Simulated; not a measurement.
# The cost of calculations on K3Zn

The system is a crystal of composition K3Zn. A run at the r²SCAN level (4 atoms, 4×4×4 k mesh) finished in 8.6 s, on 1 thread of an Arm Neoverse V1. Every run below took under five minutes.

Cell: 4 atoms, space group Fm-3m, edges of 6.638 Å, angles of 60°, 51.70 Å³ per atom. Single points with forces and stress, run with an electronic-structure code. Settings: no spin polarisation.
- PBE (plane waves to 420 eV with PAW; 5×5×5 mesh): 1.4 s on 2 threads of an Arm Neoverse V1; no gap, pressure −0.1 GPa
- r²SCAN (plane waves to 500 eV with PAW; 4×4×4 mesh): 8.6 s on 1 thread of an Arm Neoverse V1; no gap, pressure −0.3 GPa

No cost ratio is given, since the runs differ in hardware and settings.

The starting cell is the same as above. Relaxation of cell and atoms, computed with an electronic-structure code. Settings: plane waves to 500 eV with PAW; an 8×8×8 k mesh; no spin polarisation. r²SCAN took 88 s on 1 thread of an Arm Neoverse V1. Result: relaxed volume 48.14 Å³/atom, no gap.

The r²SCAN (single point) run was launched with `dft run input.yaml --threads 1 --pin off --max-ram 3072MiB --backend cpu --events-out ev --progress --plain --runs-dir out`.

Each time is the wall time of a single run on a host shared with other jobs, which makes it rough. The program was a development build of December 2026, and later builds may differ in speed. The results hold for the settings shown, and need not be converged.
